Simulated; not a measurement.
# What r²SCAN and CCSD(T) cost for C6H12

C6H12 (SMILES CC1(C)CCC1) has 18 atoms, and is taken here as neutral and with spin multiplicity 1. A run at the CCSD(T)/def2-SVP level (144 basis functions) finished in 51 s, on 2 threads of an Arm Neoverse V2. Every run below took under a minute.

Neighbour distances: C–C 1.53 to 1.56 Å, C–H 1.11 Å. Single points, run with an electronic-structure code. Hardware for each run: 2 threads of an Arm Neoverse V2.
- PBE0 (def2-SVPD, 216 functions; also forces): 11 s; energy −235.39850 hartree, HOMO–LUMO gap 8.91 eV, dipole 0.03 D
- MP2 (def2-TZVPP, 354 functions; 6 frozen orbitals): 17 s; energy −235.29637 hartree, correlation energy −1.04617 hartree
- CCSD(T) (def2-SVP, 144 functions; 6 frozen orbitals): 51 s; energy −234.96804 hartree, correlation energy −0.96684 hartree

No ratio to PBE0/def2-SVPD is drawn for MP2/def2-TZVPP or CCSD(T)/def2-SVP, since the runs differ in settings.

Another geometry was used too. Neighbour distances: C–C 1.52 to 1.55 Å, C–H 1.09 Å. Single point, computed with an electronic-structure code. Settings: def2-SVP (144 functions); no search from other starts. r²SCAN-D4 took 3.9 s on 2 threads of an Arm Neoverse V2. Result: energy −235.51792 hartree, HOMO–LUMO gap 8.46 eV.

The CCSD(T)/def2-SVP run was launched with `dft run input.yaml --threads 2 --pin off --max-ram 5220MiB --events-out events.jsonl --progress --plain --runs-dir runs`.

Times are wall-clock times, each measured once on a host shared with other jobs, which makes it rough. The program was a development build of December 2026, and later builds may differ in speed. Unless noted, its times include a search for a lower state from other starts. The results hold for the settings shown, and need not be converged.
